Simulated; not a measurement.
# The cost of calculations on C54H36

C54H36 (SMILES c1cc2ccc1-c1ccc(cc1)-c1ccc(cc1)-c1ccc(cc1)-c1ccc(cc1)-c1ccc(cc1)-c1ccc(cc1)-c1ccc(cc1)-c1ccc-2cc1) has 90 atoms, and is taken here as neutral and with spin multiplicity 3, which need not be its ground state. A run at the PBE0-D4/def2-SVP level (936 basis functions) needed 52 s, on one NVIDIA H100 GPU and 4 threads of an AMD EPYC 7R13 (Zen 3). Every run below took under a minute.

Neighbour distances: C–C 1.39 to 1.48 Å, C–H 1.10 Å. Single points, computed with an electronic-structure code. Settings: def2-SVP (936 functions); unrestricted; no search from other starts; density fitting. Hardware for each run: one NVIDIA H100 GPU and 4 threads of an AMD EPYC 7R13 (Zen 3).

| Method | Energy (hartree) | Wall time | Notes |
| --- | --- | --- | --- |
| PBE-D4 | −2075.37631 | 27 s | started from an earlier run |
| PBE0-D4 | −2075.52722 | 52 s |  |

No cost ratio is given, since the runs differ in settings.

The PBE0-D4 run was launched with `dft run in.yaml --threads 4 --pin off --events-out ev --progress --plain --max-ram 46080MiB --backend cuda --devices 0, --max-vram 37GiB`.

Each time is the wall time of a single run on a shared host, where other jobs can slow it. Other jobs may have used the GPU too. The program was a development build of December 2026, and later builds may differ in speed. The results hold for the settings shown, and need not be converged.
